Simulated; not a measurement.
# C2H6GeO2: results and run times by method

C2H6GeO2 (SMILES [GeH3][O]C1CO1) has 11 atoms, and is taken here as neutral and with spin multiplicity 1. A run at the CCSD(T)/def2-TZVPP level (256 basis functions) took 4.5 min, on 4 threads of an Arm Neoverse V1. Every run below took under five minutes.

Neighbour distances include: Ge–O 1.79 Å, C–O 1.37 to 1.43 Å, C–C 1.46 Å, Ge–H 1.53 to 1.54 Å. Single points, computed with an electronic-structure code. Each one ran with 4 threads of an Arm Neoverse V1.

| Method | Basis | Energy (hartree) | Correlation energy (hartree) | HOMO–LUMO gap (eV) | Dipole (D) | Wall time | Notes |
| --- | --- | --- | --- | --- | --- | --- | --- |
| PBE-D4 | def2-TZVPP (256 functions) | −2306.75278 | – | 5.59 | 2.79 | 2.6 s | also forces |
| r²SCAN-D4 | def2-TZVPP (256 functions) | −2307.19760 | – | 6.23 | 2.92 | 5.5 s | also forces |
| PBE0-D4 | def2-TZVPP (256 functions) | −2306.81369 | – | 7.94 | – | 3.2 s |  |
| ωB97M-V | def2-TZVPP (256 functions) | −2307.12257 | – | 12.07 | 3.11 | 13 s | also forces |
| ωB97X-V | def2-TZVPP (256 functions) | −2307.06503 | – | 12.40 | – | 8.5 s |  |
| B2PLYP | def2-TZVPP (256 functions) | −2306.78542 | – | – | – | 6.0 s | 13 frozen orbitals |
| MP2 | def2-QZVPP (497 functions) | −2305.80823 | −1.38175 | – | – | 28 s | 13 frozen orbitals |
| CCSD(T) | def2-TZVPP (256 functions) | −2305.50025 | −1.12694 | – | – | 4.5 min | 13 frozen orbitals |

With matching settings and hardware, r²SCAN-D4/def2-TZVPP took about 2.2 times as long as PBE-D4/def2-TZVPP, and ωB97M-V/def2-TZVPP about 4.9 times. No ratio to PBE-D4/def2-TZVPP is drawn for the other higher levels, since the runs differ in settings.

The CCSD(T)/def2-TZVPP run was launched with `dft run in.yaml --threads 4 --pin off --events-out ev --progress --plain --max-ram 10444MiB`.

Times are wall-clock times, each measured once on a host shared with other jobs, which makes it rough. The times of the program are those of a development build of December 2026. Unless noted, its times include a search for a lower state from other starts. Results belong to these settings; their convergence is not shown here.
